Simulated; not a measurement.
# How long does r²SCAN take for Ti2NO?

The system is a crystal of composition Ti2NO. A run at the r²SCAN level (4 atoms, 18×18×18 k mesh) finished in 2.8 min, on 1 thread of an Intel Xeon Platinum 8375C (Ice Lake).

Cell: 4 atoms, space group R-3m, edges of 5.275 Å, angles of 33.3°, 9.83 Å³ per atom. Single points with forces, stress, bands on a path, DOS, Bader charges, populations and fields on a grid, computed with an electronic-structure code. Settings: an 18×18×18 k mesh; no spin polarisation. Each one ran with 1 thread of an Intel Xeon Platinum 8375C (Ice Lake).

| Method | Basis | Gap (eV) | Pressure (GPa) | Largest force (eV/Å) | Wall time |
| --- | --- | --- | --- | --- | --- |
| PBE | PAW, 420 eV | none | 0.0 | 0.000 | 1.8 min |
| PBEsol | PAW, 420 eV | none | −8.5 | 0.044 | 2.1 min |
| r²SCAN | PAW, 500 eV | none | −3.7 | 0.036 | 2.8 min |

No ratio to PBE is drawn for r²SCAN, since the runs differ in settings.

The r²SCAN run was launched with `dft run input.yaml --threads 1 --pin off --max-ram 2560MiB --backend cpu --events-out ev --progress --plain --runs-dir out`.

Times are wall-clock times, each measured once on a host shared with other jobs, which makes it rough. The times of the program are those of a development build of December 2026. Results belong to these settings; their convergence is not shown here.
